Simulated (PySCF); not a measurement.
# C7H9BrO: results and run times by method

C7H9BrO (SMILES C=CC1CC1(C)C(=O)Br) has 18 atoms, and is taken here as neutral and with spin multiplicity 1. An NMR calculation at the PBE0/pcSseg-1 level (222 basis functions) needed 46 s in PySCF, on 1 thread of an Arm Neoverse V2. Every run below took under five minutes.

Neighbour distances: C–Br 1.97 Å, C–O 1.19 Å, C–C 1.34 to 1.55 Å, C–H 1.09 to 1.10 Å. NMR calculations, computed with PySCF 2.14.0 (with in-house routines). Settings: pcSseg-1 (222 functions); density fitting. Each run used 1 thread of an Arm Neoverse V2.

| Method | Mean C shielding (ppm) | Mean H shielding (ppm) | HOMO–LUMO gap (eV) | Wall time | Notes |
| --- | --- | --- | --- | --- | --- |
| PBE0 | 98.3 | 28.22 | 6.00 | 46 s | continuum solvent, dichloromethane |
| ωB97X-D | 99.5 | 28.52 | 9.74 | 61 s |  |

No ratio is drawn from the two times, since the runs differ in settings.

Times are wall-clock times, each measured once on a host shared with other jobs, which makes it rough. The results hold for the settings shown, and need not be converged.
